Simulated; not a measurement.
# The cost of calculations on C4H12NNb

C4H12NNb has 18 atoms, and is taken here as neutral and with spin multiplicity 1. A run at the CCSD(T)/def2-SVP level (161 basis functions) took 47 s, on 4 threads of an Intel Xeon Platinum 8259CL (Cascade Lake), building on an earlier run. Every run below took under a minute.

Neighbour distances: Nb–N 1.76 Å, Nb–C 2.17 Å, C–N 1.42 Å, C–H 1.11 to 1.12 Å. Single points, computed with an electronic-structure code. Settings: no search from other starts. Each run used 4 threads of an Intel Xeon Platinum 8259CL (Cascade Lake).

| Method | Basis | Energy (hartree) | Correlation energy (hartree) | HOMO–LUMO gap (eV) | Dipole (D) | Wall time | Notes |
| --- | --- | --- | --- | --- | --- | --- | --- |
| BLYP-D4 | def2-TZVP (267 functions) | −271.37390 | – | 3.86 | – | 3.9 s | core potential; started from an earlier run |
| PBE-D4 | def2-TZVP (267 functions) | −271.22359 | – | 3.91 | – | 3.0 s | core potential; started from an earlier run |
| r²SCAN-D4 | def2-TZVP (267 functions) | −271.38238 | – | 4.26 | – | 5.5 s | core potential; started from an earlier run |
| HF | STO-3G (64 functions) | −3926.40855 | – | 13.61 | – | 0.55 s |  |
| PBE0-D4 | def2-TZVP (267 functions) | −271.20438 | – | 5.97 | 0.05 | 7.0 s | core potential; started from an earlier run; also forces |
| PBE-QIDH | def2-TZVP (267 functions) | −271.07285 | – | – | – | 8.5 s | 5 frozen orbitals; core potential; started from an earlier run |
| MP2 | def2-TZVP (267 functions) | −270.66748 | −1.33699 | – | – | 5.5 s | 5 frozen orbitals; core potential; started from an earlier run |
| RPA@PBE | def2-TZVP (267 functions) | −271.34628 | −2.09689 | – | – | 8.5 s | 5 frozen orbitals; core potential; started from an earlier run |
| CCSD(T) | def2-SVP (161 functions) | −270.28162 | −1.20248 | – | – | 47 s | 5 frozen orbitals; core potential; started from an earlier run |

No ratio to PBE-D4/def2-TZVP is drawn for the higher levels, because of different settings or a start from an earlier run.

The CCSD(T)/def2-SVP run was launched with `dft run in.yaml --threads 4 --pin off --events-out ev --progress --plain --max-ram 4787MiB`.

Times are wall-clock times, each measured once on a host shared with other jobs, which makes it rough. The times of the program are those of a development build of December 2026. The results hold for the settings shown, and need not be converged.
